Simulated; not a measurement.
# Timings for C5H6O4: HF and r²SCAN

C5H6O4 (SMILES COC=CC(=O)OC=O) has 15 atoms, and is taken here as neutral and with spin multiplicity 1. A run at the r²SCAN-D4/def2-SVP level (156 basis functions) needed 2.1 s, on 4 threads of an Arm Neoverse V1. Every run below took under ten seconds.

Neighbour distances: C–O 1.19 to 1.42 Å, C–C 1.35 to 1.45 Å, C–H 1.08 to 1.11 Å. Single points, computed with an electronic-structure code. Each run used 4 threads of an Arm Neoverse V1.
- r²SCAN-D4 (def2-SVP, 156 functions; no search from other starts): 2.1 s; energy −494.38037 hartree
- HF (STO-3G, 51 functions): 0.24 s; energy −485.80568 hartree

No ratio is drawn from the two times, since the runs differ in settings.

The r²SCAN-D4/def2-SVP run was launched with `dft run input.yaml --threads 4 --pin off --max-ram 7830MiB --events-out events.jsonl --progress --plain --runs-dir runs`.

Times are wall-clock times, each measured once on a shared host, where other jobs can slow it. The program was a development build of December 2026, and later builds may differ in speed. Unless noted, its times include a search for a lower state from other starts. Results belong to these settings; their convergence is not shown here.
